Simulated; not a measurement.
Timings for CH2GeZn: r²SCAN, CCSD(T) and more

CH2GeZn has 5 atoms, and is taken here as neutral and with spin multiplicity 1. A run at the CCSD(T)/def2-TZVP level (139 basis functions) needed 93 s, on 1 thread of an Arm Neoverse V1.

Neighbour distances: Zn–Ge 2.45 Å, Ge–C 1.84 Å, C–H 1.09 Å. Single points, computed with an electronic-structure code. Hardware for each run: 1 thread of an Arm Neoverse V1.

Method   Basis                       Energy (hartree)  Correlation energy (hartree)  HOMO–LUMO gap (eV)  Dipole (D)  Wall time  Notes
PBE0     def2-TZVPD (160 functions)  −3895.09855       –                             3.40                2.36        11 s       also forces
CCSD(T)  def2-TZVP (139 functions)   −3893.17228       −1.03864                      –                   –           93 s       15 frozen orbitals

No cost ratio is given, since the runs differ in settings.

Another geometry was used too. Neighbour distances: Zn–Ge 2.39 Å, Ge–C 1.82 Å, C–H 1.08 Å. Single point, run with an electronic-structure code. Settings: def2-SVP (87 functions); no search from other starts. r²SCAN-D4 took 3.3 s on 1 thread of an Arm Neoverse V1. Result: energy −3895.04428 hartree.

The CCSD(T)/def2-TZVP run was launched with:
    dft run input.yaml --threads 1 --pin off --max-ram 2610MiB --events-out events.jsonl --progress --plain --runs-dir runs

Each time is the wall time of a single run on a shared host, where other jobs can slow it. The times of the program are those of a development build of December 2026. Unless noted, its times include a search for a lower state from other starts. Results belong to these settings; their convergence is not shown here.
